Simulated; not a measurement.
# How long does r²SCAN take for CH8GaSbSi?

CH8GaSbSi (SMILES [SiH3][GaH-]1[CH2][SbH2+]1) has 12 atoms, and is taken here as neutral and with spin multiplicity 1. A run at the r²SCAN-D4/def2-SVP level (130 basis functions) took 2.7 s, on 2 threads of an Intel Xeon Platinum 8259CL (Cascade Lake). Every run below took under ten seconds.

Neighbour distances include: Ga–Sb 3.06 Å, C–Sb 2.17 Å, Ga–Si 2.40 Å, Ga–C 2.03 Å. Single points, run with an electronic-structure code. Each run used 2 threads of an Intel Xeon Platinum 8259CL (Cascade Lake).

| Method | Basis | Energy (hartree) | Wall time | Notes |
| --- | --- | --- | --- | --- |
| r²SCAN-D4 | def2-SVP (130 functions) | −2497.13722 | 2.7 s | no search from other starts; core potential |
| HF | STO-3G (67 functions) | −8479.88041 | 1.9 s |  |

No ratio is drawn from the two times, since the runs differ in settings.

The r²SCAN-D4/def2-SVP run was launched with `dft run input.yaml --threads 2 --pin off --max-ram 4350MiB --events-out events.jsonl --progress --plain --runs-dir runs`.

Each time is the wall time of a single run on a host shared with other jobs, which makes it rough. The times of the program are those of a development build of December 2026. Unless noted, its times include a search for a lower state from other starts. The results hold for the settings shown, and need not be converged.
